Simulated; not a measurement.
# Timings for C2H9BOSi: LDA, CCSD(T) and more

C2H9BOSi (SMILES B[SiH](C)OC) has 14 atoms, and is taken here as neutral and with spin multiplicity 1. A run at the CCSD(T)/def2-TZVPP level (292 basis functions) needed 4.4 min, on 4 threads of an Arm Neoverse V2.

Neighbour distances include: Si–O 1.65 Å, Si–C 1.88 Å, B–Si 2.00 Å, C–O 1.41 Å. Single points, run with an electronic-structure code. Each one ran with 4 threads of an Arm Neoverse V2.

| Method | Basis | Energy (hartree) | Correlation energy (hartree) | HOMO–LUMO gap (eV) | Dipole (D) | Wall time | Notes |
| --- | --- | --- | --- | --- | --- | --- | --- |
| LDA | def2-TZVPP (292 functions) | −468.48839 | – | 2.90 | – | 1.6 s |  |
| BLYP-D4 | def2-TZVPP (292 functions) | −471.20872 | – | 3.15 | – | 2.6 s |  |
| B97M-V | def2-TZVPP (292 functions) | −471.19032 | – | 3.69 | – | 12 s |  |
| r²SCAN-D4 | def2-TZVPP (292 functions) | −471.13972 | – | 3.72 | 1.24 | 6.0 s | also forces |
| HSE06-D4 | def2-TZVPP (292 functions) | −470.91899 | – | 4.73 | – | 3.7 s |  |
| LC-ωPBE | def2-TZVPP (292 functions) | −471.07018 | – | 10.58 | – | 3.1 s |  |
| PBE0-D4 | def2-TZVPP (292 functions) | −470.93708 | – | 5.51 | – | 3.4 s |  |
| B2PLYP | def2-TZVPP (292 functions) | −470.99662 | – | – | – | 7.0 s | 9 frozen orbitals |
| MP2 | def2-QZVPP (568 functions) | −470.43421 | −0.86796 | – | – | 30 s | 9 frozen orbitals |
| RPA@PBE | def2-TZVPP (292 functions) | −470.89298 | −1.40269 | – | – | 7.5 s | 9 frozen orbitals |
| CCSD(T) | def2-TZVPP (292 functions) | −470.44998 | −0.90179 | – | – | 4.4 min | 9 frozen orbitals |

On like hardware and at like settings, B2PLYP/def2-TZVPP took about 4.5 times as long as LDA/def2-TZVPP, RPA@PBE/def2-TZVPP about 4.8 times and CCSD(T)/def2-TZVPP about 170 times. No ratio to LDA/def2-TZVPP is drawn for r²SCAN-D4/def2-TZVPP or MP2/def2-QZVPP, since the runs differ in settings.

The CCSD(T)/def2-TZVPP run was launched with `dft run in.yaml --threads 4 --pin off --events-out ev --progress --plain --max-ram 10444MiB`.

Each time is the wall time of a single run on a host shared with other jobs, which makes it rough. The times of the program are those of a development build of December 2026. Unless noted, its times include a search for a lower state from other starts. Results belong to these settings; their convergence is not shown here.
